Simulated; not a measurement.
ZnSiNH2Cl: results and run times by method

ZnSiNH2Cl has 6 atoms, and is taken here as neutral and with spin multiplicity 1. A run at the r²SCAN-D4/def2-SVP level (91 basis functions) needed 2.1 s, on 2 threads of an Arm Neoverse V2. Every run below took under ten seconds.

Neighbour distances include: Si–Cl 2.05 Å, Si–N 1.60 Å, Zn–H 1.85 Å, Si–H 1.44 Å. Single points, computed with an electronic-structure code. Each one ran with 2 threads of an Arm Neoverse V2.

Method     Basis                    Energy (hartree)  HOMO–LUMO gap (eV)  Wall time  Notes
r²SCAN-D4  def2-SVP (91 functions)  −2584.38965       3.24                2.1 s      no search from other starts
HF         STO-3G (43 functions)    −2552.20213       –                   1.4 s

No ratio is drawn from the two times, since the runs differ in settings.

The r²SCAN-D4/def2-SVP run was launched with:
    dft run input.yaml --threads 2 --pin off --max-ram 4350MiB --events-out events.jsonl --progress --plain --runs-dir runs

Times are wall-clock times, each measured once on a host shared with other jobs, which makes it rough. The times of the program are those of a development build of December 2026. Unless noted, its times include a search for a lower state from other starts. Results belong to these settings; their convergence is not shown here.
